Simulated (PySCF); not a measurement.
# The cost of calculations on C5H7F

C5H7F (SMILES C=C(C)C=CF) has 13 atoms, and is taken here as neutral and with spin multiplicity 1. An NMR calculation at the B3LYP/pcSseg-1 level (137 basis functions) needed 9.5 s in PySCF, on 1 thread of an Arm Neoverse V1.

Neighbour distances: C–F 1.33 Å, C–C 1.34 to 1.50 Å, C–H 1.09 to 1.10 Å. NMR calculations, computed with PySCF 2.14.0 (with in-house routines). Settings: pcSseg-1 (137 functions); density fitting. Hardware for each run: 1 thread of an Arm Neoverse V1.
- KT3: 17 s; mean C shielding 76.9 ppm, mean H shielding 27.44 ppm, HOMO–LUMO gap 3.99 eV
- PBE: 17 s; mean C shielding 66.8 ppm, mean H shielding 27.21 ppm, HOMO–LUMO gap 3.93 eV
- B3LYP: 9.5 s; mean C shielding 64.4 ppm, mean H shielding 27.42 ppm, HOMO–LUMO gap 5.48 eV
- PBE0: 10 s; mean C shielding 70.2 ppm, mean H shielding 27.25 ppm, HOMO–LUMO gap 5.89 eV
- ωB97X-D: 13 s; mean C shielding 70.0 ppm, mean H shielding 27.37 ppm, HOMO–LUMO gap 9.41 eV

At the same numerical settings on the same kind of machine, PBE0 took about 0.61 times as long as PBE. A ratio under one can come from fewer iterations or a quieter host.

Times are wall-clock times, each measured once on a shared host, where other jobs can slow it. The results hold for the settings shown, and need not be converged.
